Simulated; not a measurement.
# CH6GaSi at 3 levels of theory: results, times and hardware

CH6GaSi (SMILES C[SiH2][GaH]) has 9 atoms, and is taken here as neutral and with spin multiplicity 2. A run at the CCSD(T)/def2-SVP level (94 basis functions) took 9.3 s, on 2 threads of an Intel Xeon 6975P-C (Granite Rapids). Every run below took under ten seconds.

Neighbour distances include: Ga–Si 2.44 Å, Si–C 1.89 Å, Ga–H 1.60 Å, Si–H 1.50 Å. Single points, run with an electronic-structure code. Settings: unrestricted. Hardware for each run: 2 threads of an Intel Xeon 6975P-C (Granite Rapids).
- PBE0 (def2-TZVPD, 188 functions; also forces): 6.3 s; energy −2255.61505 hartree, dipole 0.78 D
- MP2 (def2-TZVPP, 205 functions; 15 frozen orbitals): 7.8 s; energy −2254.05145 hartree, correlation energy −0.51348 hartree
- CCSD(T) (def2-SVP, 94 functions; 15 frozen orbitals): 9.3 s; energy −2253.63744 hartree, correlation energy −0.49499 hartree

No ratio to PBE0/def2-TZVPD is drawn for MP2/def2-TZVPP or CCSD(T)/def2-SVP, since the runs differ in settings.

The CCSD(T)/def2-SVP run was launched with `dft run input.yaml --threads 2 --pin off --max-ram 4350MiB --events-out events.jsonl --progress --plain --runs-dir runs`.

Times are wall-clock times, each measured once on a shared host, where other jobs can slow it. The times of the program are those of a development build of December 2026. Unless noted, its times include a search for a lower state from other starts. Results belong to these settings; their convergence is not shown here.
